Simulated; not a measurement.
The cost of calculations on C2H4GaNO

C2H4GaNO has 9 atoms, and is taken here with a charge of +1 and with spin multiplicity 2. A run at the ωB97/def2-SVPD level (153 basis functions) finished in 24 s, on 4 threads of an Arm Neoverse V1. Every run below took under a minute.

Neighbour distances include: Ga–C 1.97 Å, C–O 1.39 Å, C–N 1.25 to 1.54 Å, C–C 1.44 Å. Single point with forces, computed with an electronic-structure code. Settings: 6-31G* (96 functions); unrestricted. SVWN5 took 2.8 s on 4 threads of an Arm Neoverse V1. Result: energy −2128.01626 hartree.

Another geometry was used too. Neighbour distances include: Ga–C 1.94 Å, C–O 1.51 Å, C–N 1.22 to 1.47 Å, C–C 1.41 Å. The geometry need not be a minimum. Single point, run with an electronic-structure code. Settings: def2-SVPD (153 functions); unrestricted. ωB97 took 24 s on 4 threads of an Arm Neoverse V1. Result: energy −2132.69360 hartree.

The ωB97/def2-SVPD run was launched with:
    dft run in.yaml --threads 4 --pin off --events-out ev --progress --plain --max-ram 10444MiB

Times are wall-clock times, each measured once on a host shared with other jobs, which makes it rough. The times of the program are those of a development build of December 2026. Unless noted, its times include a search for a lower state from other starts. The results hold for the settings shown, and need not be converged.
